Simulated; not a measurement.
# How long does r²SCAN take for Hf2Br?

The system is a crystal of composition Hf2Br. A run at the r²SCAN level (6 atoms, 12×12×2 k mesh) finished in 83 s, on 1 thread of an Intel Xeon at 2.5 GHz (Skylake/Cascade Lake). Every run below took under five minutes.

Cell: 6 atoms, space group P-3m1, edges of 3.344, 3.344 and 15.782 Å, angles of 90°, 90° and 120°, 25.47 Å³ per atom. Single points with forces and stress, computed with an electronic-structure code. Settings: a 12×12×2 k mesh; no spin polarisation. Each run used 1 thread of an Intel Xeon at 2.5 GHz (Skylake/Cascade Lake).
- PBE (plane waves to 420 eV with PAW; also bands on a path, DOS, Bader charges, populations and fields on a grid): 3.4 min; no gap, pressure 0.0 GPa, largest force 0.000 eV/Å
- r²SCAN (plane waves to 500 eV with PAW): 83 s; no gap, pressure −0.9 GPa, largest force 0.123 eV/Å

No ratio is drawn from the two times, since the runs differ in settings.

The r²SCAN run was launched with `dft run input.yaml --threads 1 --pin off --max-ram 2560MiB --backend cpu --events-out ev --progress --plain --runs-dir out`.

Each time is the wall time of a single run on a host shared with other jobs, which makes it rough. The times of the program are those of a development build of December 2026. Results belong to these settings; their convergence is not shown here.
